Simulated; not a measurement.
# Timings for C3H11PSi: r²SCAN, CCSD(T) and more

C3H11PSi (SMILES CC[SiH](C)P) has 16 atoms, and is taken here as neutral and with spin multiplicity 1. A run at the CCSD(T)/def2-SVP level (133 basis functions) took 9.0 s, on 4 threads of an Arm Neoverse V2. Every run below took under ten seconds.

Neighbour distances include: Si–P 2.29 Å, Si–C 1.89 to 1.90 Å, C–C 1.53 Å, P–H 1.43 Å. Single points, computed with an electronic-structure code. Each run used 4 threads of an Arm Neoverse V2.

| Method | Basis | Energy (hartree) | Correlation energy (hartree) | Wall time | Notes |
| --- | --- | --- | --- | --- | --- |
| MP2 | def2-TZVPP (331 functions) | −750.58729 | −0.82135 | 5.1 s | 13 frozen orbitals |
| CCSD(T) | def2-SVP (133 functions) | −750.18169 | −0.76634 | 9.0 s | 13 frozen orbitals |

No ratio is drawn from the two times, since the runs differ in settings.

Another geometry was used too. Neighbour distances include: Si–P 2.26 Å, Si–C 1.90 to 1.92 Å, C–C 1.52 Å, P–H 1.38 Å. Single point, run with an electronic-structure code. Settings: def2-SVP (133 functions); no search from other starts. r²SCAN-D4 took 1.4 s on 4 threads of an Arm Neoverse V2. Result: energy −751.38726 hartree.

The CCSD(T)/def2-SVP run was launched with `dft run input.yaml --threads 4 --pin off --max-ram 7830MiB --events-out events.jsonl --progress --plain --runs-dir runs`.

Each time is the wall time of a single run on a host shared with other jobs, which makes it rough. The times of the program are those of a development build of December 2026. Unless noted, its times include a search for a lower state from other starts. Results belong to these settings; their convergence is not shown here.
